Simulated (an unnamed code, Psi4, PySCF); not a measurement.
# Timings for Na2F2: PBE, CCSD(T) and more

Na2F2 has 4 atoms, and is taken here as neutral and with spin multiplicity 1. A run at the CCSD(T)/def2-TZVPP level (126 basis functions) needed 2.9 s in the unnamed code, on 4 threads of an Arm Neoverse V2, building on an earlier run.

Neighbour distances: Na–Na 2.85 Å, Na–F 2.09 Å. Single points, run with the unnamed code. Settings: no search from other starts. Each run used 4 threads of an Arm Neoverse V2.

| Method | Basis | Energy (hartree) | Correlation energy (hartree) | HOMO–LUMO gap (eV) | Wall time | Notes |
| --- | --- | --- | --- | --- | --- | --- |
| LDA | def2-TZVP (126 functions) | −521.56954 | – | 4.83 | 0.45 s | started from an earlier run |
| PBE-D4 | def2-TZVP (126 functions) | −524.11174 | – | 4.47 | 0.90 s | started from an earlier run; also forces |
| r²SCAN-D4 | def2-TZVP (126 functions) | −524.39276 | – | 5.48 | 1.4 s | started from an earlier run |
| HF | 6-31G (44 functions) | −522.69309 | – | 12.56 | 0.15 s |  |
| BHLYP-D4 | def2-TZVP (126 functions) | −524.44592 | – | 9.17 | 1.0 s | started from an earlier run |
| HSE06-D4 | def2-TZVP (126 functions) | −524.11753 | – | 6.24 | 0.95 s | started from an earlier run |
| ωB97M-V | def2-TZVP (126 functions) | −524.45594 | – | 10.00 | 3.2 s | started from an earlier run |
| B2PLYP | def2-TZVP (126 functions) | −524.29648 | – | – | 1.6 s | 4 frozen orbitals; started from an earlier run |
| MP2 | def2-TZVP (126 functions) | −523.71003 | −0.87585 | – | 0.55 s | 4 frozen orbitals; started from an earlier run |
| RPA@PBE | def2-TZVP (126 functions) | −524.08112 | −1.28354 | – | 1.4 s | 4 frozen orbitals; started from an earlier run |
| CCSD(T) | def2-TZVPP (126 functions) | −523.73394 | −0.89976 | – | 2.9 s | 4 frozen orbitals; started from an earlier run |

No ratio to PBE-D4/def2-TZVP is drawn for the higher levels, since the runs differ in settings.

Another geometry was used too. Neighbour distances: Na–Na 2.74 Å, Na–F 1.90 Å. Single points, run with PySCF 2.14.0. Each one ran with 1 thread of an Arm Neoverse V1.

| Method | Basis | Energy (hartree) | Correlation energy (hartree) | HOMO–LUMO gap (eV) | Notes |
| --- | --- | --- | --- | --- | --- |
| CISD | def2-SVP (58 functions) | −522.83284 | −0.37884 | – | 4 frozen orbitals; also forces |
| G₀W₀@M06-HF | cc-pVDZ-F12 (148 functions) | – | – | 11.74 | Cartesian functions |

The GW gap is that between quasiparticle levels.

Neighbour distances at the start: Na–Na 2.83 Å, Na–F 2.07 Å. Geometry optimisations, computed with the unnamed code. Settings: def2-TZVPP (126 functions).

| Method | Energy (hartree) | Correlation energy (hartree) | Wall time | Hardware | Notes |
| --- | --- | --- | --- | --- | --- |
| PBE-D4 | −524.11174 | – | 5.1 s | 2 threads, virtual AMD Turin (Zen 5) |  |
| r²SCAN-D4 | −524.39302 | – | 8.1 s | 2 threads, virtual AMD Turin (Zen 5) |  |
| B3LYP-D4 | −524.56691 | – | 8.2 s | 2 threads, virtual AMD Turin (Zen 5) |  |
| B2PLYP | −524.29669 | – | 16 s | 2 threads, virtual AMD Turin (Zen 5) | 4 frozen orbitals |
| MP2 | −523.71018 | −0.87564 | 28 s | 2 threads, Intel Xeon at 2.5 GHz (Skylake/Cascade Lake) | 4 frozen orbitals |

No ratio to PBE-D4 is drawn for the higher levels, because of different hardware or settings or possibly different numbers of steps.

Neighbour distances: Na–Na 2.74 Å, Na–F 1.90 Å. Single points, computed with Psi4 1.11.

| Method | Basis | Energy (hartree) | Correlation energy (hartree) | HOMO–LUMO gap (eV) | Dipole (D) | Hardware | Notes |
| --- | --- | --- | --- | --- | --- | --- | --- |
| BP86 | 6-311++G(3df,3pd) (172 functions) | −524.49841 | – | 4.92 | 0.01 | 1 thread, Intel Xeon Platinum 8275CL (Skylake/Cascade Lake) | density fitting; also forces |
| r²SCAN | 6-311+G** (104 functions) | −524.34129 | – | 5.44 | 0.01 | 1 thread, AMD EPYC 7R43 (Zen 3) | also forces |
| HSE06 | 6-311+G** (104 functions) | −524.13138 | – | 6.29 | 0.01 | 1 thread, Intel Xeon Platinum 8488C (Sapphire Rapids) |  |
| B2PLYP | 6-31G** (64 functions) | −524.00508 | – | – | – | 1 thread, Intel Xeon Platinum 8275CL (Skylake/Cascade Lake) | 4 frozen orbitals; density fitting for correlation |
| CCSD | 6-31G** (68 functions) | −523.06430 | −0.36173 | – | – | 1 thread, Intel Xeon Platinum 8259CL (Cascade Lake) | 12 frozen orbitals; density fitting; Cartesian functions |

No ratio to BP86/6-311++G(3df,3pd) is drawn for the higher levels, since the runs differ in hardware or settings.

The CCSD(T)/def2-TZVPP run was launched with `dft run in.yaml --threads 4 --pin off --events-out ev --progress --plain --max-ram 3916MiB`.

Times are wall-clock times, each measured once on a host shared with other jobs, which makes it rough. The times of the unnamed code are those of a development build of December 2026. Unless noted, its times include a search for a lower state from other starts. The results hold for the settings shown, and need not be converged.
